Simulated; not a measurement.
What PBE and HSE06 cost for CuAl15HO24

The system is a supercell of composition CuAl15HO24 with a charge of −1 per cell. A run at the HSE06 level (41 atoms, 1×1×1 shifted k mesh) finished in 11 s, on one NVIDIA H100 GPU and 2 threads of an AMD EPYC 7R13 (Zen 3), building on an earlier run. Every run below took under a minute.

Cell: 41 atoms, edges of 5.181, 10.361 and 10.361 Å, angles of 55.3°, 8.54 Å³ per atom. Single points with forces, run with an electronic-structure code. Settings: a 1×1×1 shifted k mesh; no spin polarisation. Each one ran with one NVIDIA H100 GPU and 2 threads of an AMD EPYC 7R13 (Zen 3).

Method  Basis                         Gap (eV)  Largest force (eV/Å)  Wall time  Notes
LDA     PAW (an earlier set), 420 eV  3.50      0.351                 3.6 s
PBE     PAW (an earlier set), 550 eV  3.44      0.027                 3.1 s
r²SCAN  PAW (an earlier set), 500 eV  3.95      0.380                 4.7 s
HSE06   PAW (an earlier set), 420 eV  5.55      0.548                 11 s       started from an earlier run; also populations and analysis of states

No ratio to PBE is drawn for r²SCAN or HSE06, since the runs differ in settings. From LDA to HSE06 the gap goes from 3.50 to 5.55 eV.

Times are wall-clock times, each measured once on a host shared with other jobs, which makes it rough. Other jobs may have used the GPU too. The program was a development build of December 2026, and later builds may differ in speed. Gaps lie between the cell's highest filled and lowest empty level on the k mesh. The 1×1×1 mesh is coarse, and a denser one would cost more. The results hold for the settings shown, and need not be converged.
